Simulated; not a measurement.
# Timings for C4H8BNSi: HF and r²SCAN

C4H8BNSi (SMILES NC1=CC=CB1[SiH3]) has 15 atoms, and is taken here as neutral and with spin multiplicity 1. A run at the r²SCAN-D4/def2-SVP level (142 basis functions) needed 1.9 s, on 2 threads of an Intel Xeon 6975P-C (Granite Rapids). Every run below took under ten seconds.

Neighbour distances include: B–Si 1.95 Å, C–N 1.35 Å, C–C 1.35 to 1.45 Å, B–C 1.52 to 1.64 Å. Single points, run with an electronic-structure code. Each run used 2 threads of an Intel Xeon 6975P-C (Granite Rapids).

| Method | Basis | Energy (hartree) | HOMO–LUMO gap (eV) | Wall time | Notes |
| --- | --- | --- | --- | --- | --- |
| r²SCAN-D4 | def2-SVP (142 functions) | −525.83656 | 1.00 | 1.9 s | no search from other starts |
| HF | STO-3G (47 functions) | −517.90640 | – | 0.22 s |  |

No ratio is drawn from the two times, since the runs differ in settings.

The r²SCAN-D4/def2-SVP run was launched with `dft run input.yaml --threads 2 --pin off --max-ram 5220MiB --events-out events.jsonl --progress --plain --runs-dir runs`.

Each time is the wall time of a single run on a host shared with other jobs, which makes it rough. The times of the program are those of a development build of December 2026. Unless noted, its times include a search for a lower state from other starts. The results hold for the settings shown, and need not be converged.
